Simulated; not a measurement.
# Li4BrF3: results and run times by method

The system is a crystal of composition Li4BrF3. A run at the r²SCAN level (8 atoms, 6×4×6 k mesh) finished in 12 s, on 1 thread of an Intel Xeon 6975P-C (Granite Rapids). Every run below took under five minutes.

Cell: 8 atoms, space group Pmm2, edges of 3.501, 7.277 and 4.044 Å, angles of 90°, 12.88 Å³ per atom. Single points with forces and stress, computed with an electronic-structure code. Settings: a 6×4×6 k mesh; no spin polarisation. Each one ran with 1 thread of an Intel Xeon 6975P-C (Granite Rapids).

| Method | Basis | Gap (eV) | Pressure (GPa) | Largest force (eV/Å) | Wall time | Notes |
| --- | --- | --- | --- | --- | --- | --- |
| PBE | PAW, 420 eV | 4.83 | 0.0 | 0.003 | 72 s | also bands on a path, DOS, Bader charges and populations |
| r²SCAN | PAW, 500 eV | 5.48 | −1.8 | 0.037 | 12 s |  |

No cost ratio is given, since the runs differ in settings.

The r²SCAN run was launched with `dft run input.yaml --threads 1 --pin off --max-ram 2560MiB --backend cpu --events-out ev --progress --plain --runs-dir out`.

Times are wall-clock times, each measured once on a shared host, where other jobs can slow it. The program was a development build of December 2026, and later builds may differ in speed. Gaps are read on the k mesh, which can miss the band edges. Results belong to these settings; their convergence is not shown here.
